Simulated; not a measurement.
# MgZn2P2 at 5 levels of theory: results, times and hardware

The system is a crystal of composition MgZn2P2. A run at the HSE06 level (5 atoms, 6×6×2 k mesh) needed 42 s, on one NVIDIA H100 GPU and 2 threads of an AMD EPYC 7R13 (Zen 3). Every run below took under a minute.

Cell: 5 atoms, space group P-3m1, edges of 3.921, 3.921 and 6.485 Å, angles of 90°, 90° and 120°, 17.27 Å³ per atom. Single points with forces and stress, computed with an electronic-structure code. Settings: no spin polarisation.
- PBE (plane waves to 420 eV with PAW; 12×12×4 mesh; also bands on a path): 4.7 s on 2 threads of an AMD EPYC 7R13 (Zen 3); gap 0.64 eV, pressure 1.9 GPa, largest force 0.177 eV/Å
- r²SCAN (plane waves to 500 eV with PAW; 6×6×4 mesh): 2.5 s on 4 threads of an Arm Neoverse V2; gap 1.12 eV, pressure 0.0 GPa, largest force 0.002 eV/Å
- HSE06 (plane waves to 420 eV with PAW; 6×6×2 mesh; also bands on a path): 42 s on one NVIDIA H100 GPU and 2 threads of an AMD EPYC 7R13 (Zen 3); gap 1.47 eV, pressure 1.2 GPa, largest force 0.154 eV/Å
- PBE0 (plane waves to 420 eV with PAW; 6×6×2 mesh; also bands on a path): 29 s on one NVIDIA H100 GPU and 2 threads of an AMD EPYC 7R13 (Zen 3); gap 2.13 eV, pressure 1.0 GPa, largest force 0.133 eV/Å

No ratio to PBE is drawn for r²SCAN, HSE06 or PBE0, since the runs differ in hardware and settings.

Starting cell: 5 atoms, space group P-3m1, edges of 3.950, 3.950 and 6.525 Å, angles of 90°, 90° and 120°, 17.64 Å³ per atom. Relaxations of cell and atoms, computed with an electronic-structure code. Settings: a 6×6×4 k mesh; no spin polarisation. Hardware for each run: 2 threads of an AMD EPYC 7R13 (Zen 3).
- PBEsol (plane waves to 420 eV with PAW): 5.2 s; relaxed volume 16.98 Å³/atom, gap 0.68 eV
- r²SCAN (plane waves to 500 eV with PAW; also fields on a grid): 16 s; relaxed volume 17.27 Å³/atom, gap 1.12 eV

No cost ratio is given, since the runs differ in settings.

The r²SCAN (relaxation) run was launched with `dft run input.yaml --threads 2 --pin off --max-ram 20275MiB --backend cpu --events-out ev --progress --plain --runs-dir out`.

Each time is the wall time of a single run on a host shared with other jobs, which makes it rough. Other jobs may have used the GPU too. The program was a development build of December 2026, and later builds may differ in speed. Gaps are read on the k mesh, which can miss the band edges. The results hold for the settings shown, and need not be converged.
